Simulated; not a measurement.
# How long does r²SCAN take for C2H3Al?

C2H3Al (SMILES [C]#[C][AlH3-]) has 6 atoms, and is taken here with a charge of −1 and with spin multiplicity 2. A run at the r²SCAN-D4/def2-SVPD level (88 basis functions) took 3.3 s, on 2 threads of an AMD EPYC 7R43 (Zen 3).

Neighbour distances: Al–C 2.01 Å, C–C 1.21 Å, Al–H 1.62 Å. Single points, run with an electronic-structure code. Settings: unrestricted. Each one ran with 2 threads of an AMD EPYC 7R43 (Zen 3).
- r²SCAN-D4 (def2-SVPD, 88 functions; no search from other starts): 3.3 s; energy −320.10673 hartree
- HF (STO-3G, 22 functions): 0.26 s; energy −315.28140 hartree

No cost ratio is given, since the runs differ in settings. ⟨S²⟩ of the unrestricted determinant reaches 1.20, against 0.75 for a pure spin state.

The r²SCAN-D4/def2-SVPD run was launched with `dft run input.yaml --threads 2 --pin off --max-ram 4350MiB --events-out events.jsonl --progress --plain --runs-dir runs`.

Times are wall-clock times, each measured once on a shared host, where other jobs can slow it. The program was a development build of December 2026, and later builds may differ in speed. Unless noted, its times include a search for a lower state from other starts. The results hold for the settings shown, and need not be converged.
